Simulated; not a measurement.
C4CuN4 at 3 levels of theory: results, times and hardware

C4CuN4 has 9 atoms, and is taken here as neutral and with spin multiplicity 2. A run at the PBE0-D4/def2-TZVPD level (344 basis functions) took 3.0 min, on 4 threads of an Intel Xeon 6975P-C (Granite Rapids). Every run below took under five minutes.

Neighbour distances: Cu–C 1.88 Å, C–N 1.17 Å. Single points, run with an electronic-structure code. Settings: def2-TZVPD (344 functions); unrestricted; no search from other starts. Hardware for each run: 4 threads of an Intel Xeon 6975P-C (Granite Rapids).

Method     Energy (hartree)  Wall time  Notes
PBE-D4     −2011.23082       16 s       started from an earlier run
r²SCAN-D4  −2011.66902       35 s       started from an earlier run
PBE0-D4    −2011.16230       3.0 min

No ratio to PBE-D4 is drawn for r²SCAN-D4 or PBE0-D4, because of different settings or a start from an earlier run.

The PBE0-D4 run was launched with:
    dft run in.yaml --threads 4 --pin off --events-out ev --progress --plain --max-ram 4787MiB

Each time is the wall time of a single run on a host shared with other jobs, which makes it rough. The times of the program are those of a development build of December 2026. Results belong to these settings; their convergence is not shown here.
